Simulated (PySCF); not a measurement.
# The cost of calculations on C3H6FP

C3H6FP (SMILES CCC(F)=[PH+]) has 11 atoms, and is taken here with a charge of +1 and with spin multiplicity 2. A run at the ωB97X-D3(BJ)/ma-def2-TZVP level (217 basis functions) took 54 s in PySCF, on 1 thread of an Intel Xeon at 2.7 GHz.

Neighbour distances include: C–P 1.81 Å, C–F 1.28 Å, C–C 1.46 to 1.52 Å, P–H 1.43 Å. Single points, run with PySCF 2.14.0 (with in-house routines). Settings: unrestricted; density fitting. Each run used 1 thread of an Intel Xeon at 2.7 GHz.
- PBE-D3(BJ) (6-31+G*, 106 functions): 12 s; energy −558.34208 hartree
- ωB97X-D3(BJ) (ma-def2-TZVP, 217 functions; also fields on a grid): 54 s; energy −558.94202 hartree

No ratio is drawn from the two times, since the runs differ in settings.

Each time is the wall time of a single run on a shared host, where other jobs can slow it. Results belong to these settings; their convergence is not shown here.
